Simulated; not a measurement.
# Timings for CH7BFNSn: PBE, CCSD(T) and more

CH7BFNSn (SMILES [CH3][SnH2][B](N)F) has 12 atoms, and is taken here as neutral and with spin multiplicity 1. A run at the CCSD(T)/def2-TZVPP level (272 basis functions) needed 14 min, on 4 threads of an AMD EPYC 7571.

Neighbour distances include: Sn–C 2.15 Å, B–Sn 2.26 Å, B–F 1.34 Å, B–N 1.39 Å. Single points, computed with an electronic-structure code. Settings: core potential. Each run used 4 threads of an AMD EPYC 7571.

| Method | Basis | Energy (hartree) | Correlation energy (hartree) | HOMO–LUMO gap (eV) | Dipole (D) | Wall time | Notes |
| --- | --- | --- | --- | --- | --- | --- | --- |
| PBE-D4 | def2-TZVPP (272 functions) | −435.98167 | – | 5.35 | 2.24 | 7.0 s | also forces |
| r²SCAN-D4 | def2-TZVPP (272 functions) | −436.21237 | – | 5.87 | 2.24 | 13 s | also forces |
| PBE0-D4 | def2-TZVPP (272 functions) | −436.01114 | – | 7.38 | – | 8.5 s |  |
| ωB97M-V | def2-TZVPP (272 functions) | −436.10766 | – | 11.09 | 2.23 | 28 s | also forces |
| ωB97X-V | def2-TZVPP (272 functions) | −436.15977 | – | 11.58 | – | 21 s |  |
| B2PLYP | def2-TZVPP (272 functions) | −435.87299 | – | – | – | 16 s | 8 frozen orbitals |
| MP2 | def2-QZVPP (520 functions) | −435.40645 | −1.34533 | – | – | 60 s | 8 frozen orbitals |
| CCSD(T) | def2-TZVPP (272 functions) | −435.19248 | −1.14326 | – | – | 14 min | 8 frozen orbitals |

At the same numerical settings on the same kind of machine, r²SCAN-D4/def2-TZVPP took about 1.9 times as long as PBE-D4/def2-TZVPP, and ωB97M-V/def2-TZVPP about 4.0 times. No ratio to PBE-D4/def2-TZVPP is drawn for the other higher levels, since the runs differ in settings.

The CCSD(T)/def2-TZVPP run was launched with `dft run in.yaml --threads 4 --pin off --events-out ev --progress --plain --max-ram 10444MiB`.

Each time is the wall time of a single run on a shared host, where other jobs can slow it. The times of the program are those of a development build of December 2026. Unless noted, its times include a search for a lower state from other starts. The results hold for the settings shown, and need not be converged.
